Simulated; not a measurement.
# What PBE and r²SCAN cost for Si23O47Cl

The system is a supercell of composition Si23O47Cl with a charge of −2 per cell. A run at the r²SCAN level (71 atoms, 1×1×1 k mesh) took 5.2 s, on one NVIDIA H100 GPU and 4 threads of an AMD EPYC 7R13 (Zen 3). Every run below took under ten seconds.

Cell: 71 atoms, edges of 10.042, 10.042 and 11.019 Å, angles of 90°, 90° and 120°, 13.55 Å³ per atom. Single points with forces, run with an electronic-structure code. Settings: a 1×1×1 k mesh; spin-polarised; total moment held. Each run used one NVIDIA H100 GPU and 4 threads of an AMD EPYC 7R13 (Zen 3).

| Method | Basis | Gap (eV) | Largest force (eV/Å) | Net moment (μB) | Wall time | Notes |
| --- | --- | --- | --- | --- | --- | --- |
| PBE | PAW (an earlier set), 420 eV | 0.15 | 0.031 | 1.00 | 2.9 s | started from an earlier run |
| r²SCAN | PAW (an earlier set), 500 eV | 0.22 | 0.564 | 1.00 | 5.2 s |  |

No ratio is drawn from the two times, since the runs differ in settings.

Times are wall-clock times, each measured once on a host shared with other jobs, which makes it rough. Other jobs may have used the GPU too. The times of the program are those of a development build of December 2026. With spin, its times can include a search for a lower state. Gaps lie between the cell's highest filled and lowest empty level on the k mesh. The 1×1×1 mesh is coarse, and a denser one would cost more. The results hold for the settings shown, and need not be converged.
